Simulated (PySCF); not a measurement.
# CeNH3F3: results and run times by method

CeNH3F3 has 8 atoms, and is taken here with a charge of −1 and with spin multiplicity 1. A run at the B3LYP level (102 basis functions) needed 5.4 s in PySCF, on 2 threads of an Arm Neoverse V1, building on an earlier run. Every run below took under ten seconds.

Neighbour distances: Ce–F 2.30 Å, Ce–N 2.87 Å, N–H 1.02 Å. Single points with forces, computed with PySCF 2.14.0. Settings: Ce lcecp-0-SVP with ECP48, F def2-SVP, N def2-SVP, H def2-SVP (102 functions); density fitting; 2 f electrons in the core, outside the multiplicity; started from an earlier run. Each run used 2 threads of an Arm Neoverse V1.
- B3LYP: 5.4 s; energy −382.73605 hartree, HOMO–LUMO gap 5.09 eV
- TPSSh: 7.8 s; energy −382.70671 hartree, HOMO–LUMO gap 4.43 eV

No ratio is drawn from the two times, because of a start from an earlier run.

The B3LYP run was launched with `OMP_NUM_THREADS=2 python run.py`.

Times are wall-clock times, each measured once on a host shared with other jobs, which makes it rough. Results belong to these settings; their convergence is not shown here.
